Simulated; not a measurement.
# Timings for C2HNSn: r²SCAN, CCSD(T) and more

C2HNSn (SMILES N=C=[C]=[Sn]) has 5 atoms, and is taken here as neutral and with spin multiplicity 1. A run at the CCSD(T)/def2-TZVPP level (157 basis functions) needed 2.8 min, on 1 thread of an Arm Neoverse N1. Every run below took under five minutes.

Neighbour distances: Sn–C 1.98 Å, C–N 1.22 Å, C–C 1.28 Å, N–H 1.00 Å. Single points, computed with an electronic-structure code. Each one ran with 1 thread of an Arm Neoverse N1.
- r²SCAN-D4 (def2-SVP, 73 functions; no search from other starts; core potential): 3.6 s; energy −345.68802 hartree, HOMO–LUMO gap 2.25 eV
- HF (STO-3G, 43 functions): 0.97 s; energy −6092.23723 hartree

No ratio is drawn from the two times, since the runs differ in settings.

Another geometry was used too. Neighbour distances: Sn–C 1.95 Å, C–N 1.22 Å, C–C 1.30 Å, N–H 1.01 Å. Single point, run with an electronic-structure code. Settings: def2-TZVPP (157 functions); core potential. CCSD(T) (7 frozen orbitals) took 2.8 min on 1 thread of an Arm Neoverse N1. Result: energy −344.91538 hartree, correlation energy −0.84131 hartree.

The CCSD(T)/def2-TZVPP run was launched with `dft run input.yaml --threads 1 --pin off --max-ram 2610MiB --events-out events.jsonl --progress --plain --runs-dir runs`.

Times are wall-clock times, each measured once on a shared host, where other jobs can slow it. The program was a development build of December 2026, and later builds may differ in speed. Unless noted, its times include a search for a lower state from other starts. The results hold for the settings shown, and need not be converged.
